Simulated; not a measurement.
# The cost of calculations on C6H12

C6H12 has 18 atoms, and is taken here with a charge of +1 and with spin multiplicity 2. A run at the CCSD(T)/def2-TZVPP level (354 basis functions) needed 68 s, on one NVIDIA H100 GPU and 2 threads of an AMD EPYC 7R13 (Zen 3).

Neighbour distances: C–C 1.33 to 1.53 Å, C–H 1.09 to 1.10 Å. Single points, run with an electronic-structure code. Settings: unrestricted. Hardware for each run: one NVIDIA H100 GPU and 2 threads of an AMD EPYC 7R13 (Zen 3).

| Method | Basis | Energy (hartree) | Correlation energy (hartree) | Wall time | Notes |
| --- | --- | --- | --- | --- | --- |
| PBE-D4 | def2-TZVPP (354 functions) | −235.29767 | – | 3.9 s |  |
| r²SCAN-D4 | def2-TZVPP (354 functions) | −235.47857 | – | 4.5 s |  |
| B3LYP-D4 | def2-TZVPP (354 functions) | −235.65527 | – | 4.2 s |  |
| PBE0-D4 | def2-TZVPP (354 functions) | −235.33771 | – | 3.7 s |  |
| ωB97M-V | def2-TZVPP (354 functions) | −235.48163 | – | 7.5 s |  |
| B2PLYP | def2-TZVPP (354 functions) | −235.38834 | – | 7.0 s | 6 frozen orbitals |
| MP2 | def2-QZVPP (702 functions) | −235.04383 | −1.03647 | 5.5 s | 6 frozen orbitals |
| CCSD(T) | def2-TZVPP (354 functions) | −235.08436 | −1.08815 | 68 s | 6 frozen orbitals |

No ratio to PBE-D4/def2-TZVPP is drawn for the higher levels, because of different settings or searches for a lower state.

The CCSD(T)/def2-TZVPP run was launched with `dft run in.yaml --threads 2 --pin off --events-out ev --progress --plain --max-ram 22528MiB --backend cuda --devices 0, --max-vram 18GiB`.

Each time is the wall time of a single run on a host shared with other jobs, which makes it rough. Other jobs may have used the GPU too. The program was a development build of December 2026, and later builds may differ in speed. Unless noted, its times include a search for a lower state from other starts. The results hold for the settings shown, and need not be converged.
